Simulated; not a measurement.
What r²SCAN and PBE0 cost for GaAlNH4Cl

GaAlNH4Cl has 8 atoms, and is taken here as neutral and with spin multiplicity 3, which need not be its ground state. A run at the PBE0/def2-TZVPD level (216 basis functions) needed 9.0 s, on 2 threads of an Intel Xeon 6975P-C (Granite Rapids). Every run below took under ten seconds.

Neighbour distances include: Ga–Cl 2.61 Å, Ga–N 2.18 Å, Al–Cl 2.30 Å, Al–N 1.95 Å. Single point, computed with an electronic-structure code. Settings: def2-TZVPD (216 functions); unrestricted. PBE0 took 9.0 s on 2 threads of an Intel Xeon 6975P-C (Granite Rapids). Result: energy −2684.11969 hartree.

Another geometry was used too. Neighbour distances include: Ga–Cl 2.46 Å, Ga–N 2.36 Å, Al–Cl 2.16 Å, Al–N 1.93 Å. Single point, computed with an electronic-structure code. Settings: def2-SVP (102 functions); unrestricted; no search from other starts. r²SCAN-D4 took 2.0 s on 2 threads of an Intel Xeon 6975P-C (Granite Rapids). Result: energy −2684.04933 hartree.

The PBE0/def2-TZVPD run was launched with:
    dft run input.yaml --threads 2 --pin off --max-ram 4350MiB --events-out events.jsonl --progress --plain --runs-dir runs

Each time is the wall time of a single run on a host shared with other jobs, which makes it rough. The times of the program are those of a development build of December 2026. Unless noted, its times include a search for a lower state from other starts. Results belong to these settings; their convergence is not shown here.
